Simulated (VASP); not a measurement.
The cost of calculations on KSO3F

The system is a periodic cell of composition KSO3F. A run at the r²SCAN level (24 atoms, 3×4×3 k mesh) finished in 66 min in VASP, with 1 MPI rank on an AMD EPYC 7R43 (Zen 3).

Cell: 24 atoms, space group Pnma, edges of 8.823, 6.041 and 7.556 Å, angles of 90°, 16.78 Å³ per atom. Single points with forces, stress and field gradients, run with VASP 6.6.1. Settings: a 3×4×3 k mesh; no spin polarisation.

Method  Basis                            Gap (eV)  Pressure (GPa)  Largest force (eV/Å)  Wall time  Hardware
PBE     PAW (F_h, K_sv, O_h, S), 910 eV  5.14      −0.8            0.226                 19 min     1 MPI rank, Intel Xeon 6975P-C (Granite Rapids)
r²SCAN  PAW (F, K_sv, O, S), 520 eV      5.81      −3.8            0.666                 66 min     1 MPI rank, AMD EPYC 7R43 (Zen 3)

No ratio is drawn from the two times, since the runs differ in hardware and settings. The time of r²SCAN includes a first step with PBE, which took 16 min.

Each step of the r²SCAN run was launched with:
    mpirun -np 1 vasp_std > vasp.out

Each time is the wall time of a single run on a shared host, where other jobs can slow it. Gaps are read on the k mesh, which can miss the band edges. Results belong to these settings; their convergence is not shown here.
